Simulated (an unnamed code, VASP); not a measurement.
# Bi2Se3: results and run times by method

The system is a crystal of composition Bi2Se3. A relaxation of cell and atoms at the r²SCAN+rVV10 level (10 atoms, 6×6×6 k mesh) finished in 6.3 min in the unnamed code, on 4 threads of an Arm Neoverse V1.

Starting cell: 10 atoms, space group I4/mmm, edges of 9.164 Å, angles of 141.9°, 141.9° and 54.9°, 29.04 Å³ per atom. Relaxation of cell and atoms, computed with the unnamed code. Further output: fields on a grid. Settings: plane waves to 500 eV with PAW; a 6×6×6 k mesh; no spin polarisation. r²SCAN+rVV10 took 6.3 min on 4 threads of an Arm Neoverse V1. Result: relaxed volume 30.28 Å³/atom, no gap.

The cell is the same as at the start above. Single point with forces and stress, computed with VASP 6.6.1. Settings: plane waves to 520 eV with PAW (Bi_d, Se); a 6×6×6 k mesh; no spin polarisation; PBEsol. Result: no gap, pressure 0.0 GPa, largest force 0.020 eV/Å.

The r²SCAN+rVV10 run was launched with `dft run input.yaml --threads 4 --pin off --max-ram 4608MiB --backend cpu --events-out ev --progress --plain --runs-dir out`.

Times are wall-clock times, each measured once on a host shared with other jobs, which makes it rough. The times of the unnamed code are those of a development build of December 2026. Results belong to these settings; their convergence is not shown here.
